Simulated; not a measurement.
# How long does PBE0 take for Sn3O3Cl6?

Sn3O3Cl6 has 12 atoms, and is taken here with a charge of +1 and with spin multiplicity 2. A run at the PBE0-D4/def2-SVP level (228 basis functions) took 94 s, on 4 threads of an Arm Neoverse V2.

Neighbour distances: Sn–Cl 2.34 Å, Sn–O 1.99 Å. Single points, run with an electronic-structure code. Settings: def2-SVP (228 functions); unrestricted; no search from other starts; core potential. Each run used 4 threads of an Arm Neoverse V2.

| Method | Energy (hartree) | Wall time | Notes |
| --- | --- | --- | --- |
| PBE-D4 | −3627.37921 | 40 s | started from an earlier run |
| PBE0-D4 | −3627.56982 | 94 s |  |

No ratio is drawn from the two times, since the runs differ in settings.

The PBE0-D4 run was launched with `dft run in.yaml --threads 4 --pin off --events-out ev --progress --plain --max-ram 6963MiB`.

Each time is the wall time of a single run on a shared host, where other jobs can slow it. The program was a development build of December 2026, and later builds may differ in speed. Results belong to these settings; their convergence is not shown here.
